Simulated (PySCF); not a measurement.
# How long does TPSSh take for CeN3H6?

CeN3H6 has 10 atoms, and is taken here as neutral and with spin multiplicity 1. A run at the TPSSh level (105 basis functions) finished in 9.4 s in PySCF, on 2 threads of an Arm Neoverse V1, building on an earlier run. Every run below took under ten seconds.

Neighbour distances: Ce–N 2.28 Å, N–H 1.02 Å. Single points with forces, computed with PySCF 2.14.0. Settings: Ce lcecp-1-SVP with ECP47, N def2-SVP, H def2-SVP (105 functions); density fitting; one f electron in the core, outside the multiplicity; started from an earlier run. Each one ran with 2 threads of an Arm Neoverse V1.
- BP86: 7.0 s; energy −200.13136 hartree, HOMO–LUMO gap 2.93 eV, dipole 0.50 D
- PBE: 7.0 s; energy −199.87358 hartree, HOMO–LUMO gap 2.84 eV, dipole 0.48 D
- TPSS: 9.6 s; energy −200.09121 hartree, HOMO–LUMO gap 3.10 eV, dipole 0.50 D
- TPSSh: 9.4 s; energy −200.06462 hartree, HOMO–LUMO gap 3.84 eV, dipole 0.52 D
- ωB97X: 7.7 s; energy −200.00953 hartree, HOMO–LUMO gap 8.71 eV, dipole 0.59 D

No ratio to PBE is drawn for TPSS, TPSSh or ωB97X, because of a start from an earlier run.

The TPSSh run was launched with `OMP_NUM_THREADS=2 python run.py`.

Times are wall-clock times, each measured once on a shared host, where other jobs can slow it. Results belong to these settings; their convergence is not shown here.
